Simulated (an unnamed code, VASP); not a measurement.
CsPt3: results and run times by method

The system is a crystal of composition CsPt3. A relaxation of cell and atoms at the r²SCAN level (4 atoms, 8×8×8 k mesh) finished in 14 min in VASP, with 1 MPI rank on an AMD EPYC (Zen 5).

Starting cell: 4 atoms, space group Pm-3m, edges of 4.496 Å, angles of 90°, 22.72 Å³ per atom. Relaxation of cell and atoms, run with VASP 6.6.1. Settings: plane waves to 550 eV with PAW (Cs_sv, Pt); an 8×8×8 k mesh; no spin polarisation. r²SCAN took 14 min with 1 MPI rank on an AMD EPYC (Zen 5). Result: relaxed volume 20.30 Å³/atom, no gap.

The time of r²SCAN includes a first relaxation with PBE, which took 4.3 min.

Starting cell: 4 atoms, space group Pm-3m, edges of 5.221 Å, angles of 90°, 35.57 Å³ per atom. Relaxation of cell and atoms, computed with the unnamed code. Settings: plane waves to 420 eV with PAW; a 10×10×10 k mesh; no spin polarisation; PBE. Result: relaxed volume 35.71 Å³/atom, no gap.

Each step of the r²SCAN run was launched with:
    mpirun -np 1 vasp_std > vasp.out

Times are wall-clock times, each measured once on a shared host, where other jobs can slow it. The unnamed code was a development build of December 2026. Results belong to these settings; their convergence is not shown here.
